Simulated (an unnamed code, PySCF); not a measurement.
# What CCSD(T) cost for C3H5FGeN2

C3H5FGeN2 (SMILES Fc1cn[n]([GeH3])c1) has 12 atoms, and is taken here as neutral and with spin multiplicity 1. A run at the CCSD(T)/def2-SVP level (141 basis functions) took 1.7 min in the unnamed code, on 2 threads of an Intel Xeon at 2.5 GHz (Skylake/Cascade Lake).

Neighbour distances include: Ge–N 1.87 Å, C–F 1.32 Å, N–N 1.34 Å, C–N 1.32 to 1.36 Å. Single points, computed with the unnamed code. Hardware for each run: 2 threads of an Intel Xeon at 2.5 GHz (Skylake/Cascade Lake).
- MP2 (def2-TZVPP, 304 functions; 15 frozen orbitals): 38 s; energy −2401.68207 hartree, correlation energy −1.38102 hartree
- CCSD(T) (def2-SVP, 141 functions; 15 frozen orbitals): 1.7 min; energy −2400.85637 hartree, correlation energy −1.19923 hartree

No ratio is drawn from the two times, since the runs differ in settings.

Another geometry was used too. Neighbour distances include: Ge–N 1.84 Å, C–F 1.34 Å, N–N 1.34 Å, C–N 1.32 to 1.35 Å. Single point, computed with the unnamed code. Settings: def2-SVP (141 functions); no search from other starts. r²SCAN-D4 took 11 s on 2 threads of an Intel Xeon at 2.5 GHz (Skylake/Cascade Lake). Result: energy −2402.95778 hartree, HOMO–LUMO gap 5.46 eV.

Another geometry was used too. Neighbour distances include: Ge–N 2.08 Å, C–F 1.32 Å, N–N 1.37 Å, C–N 1.34 Å. The geometry need not be a minimum. Single point, computed with PySCF 2.14.0 (with in-house routines). Settings: pcSseg-1 (168 functions); density fitting; continuum solvent, acetonitrile. B97-D result: energy −2404.19526 hartree, HOMO–LUMO gap 5.17 eV, dipole 1.29 D.

The CCSD(T)/def2-SVP run was launched with `dft run input.yaml --threads 2 --pin off --max-ram 5220MiB --events-out events.jsonl --progress --plain --runs-dir runs`.

Each time is the wall time of a single run on a host shared with other jobs, which makes it rough. The times of the unnamed code are those of a development build of December 2026. Unless noted, its times include a search for a lower state from other starts. Results belong to these settings; their convergence is not shown here.
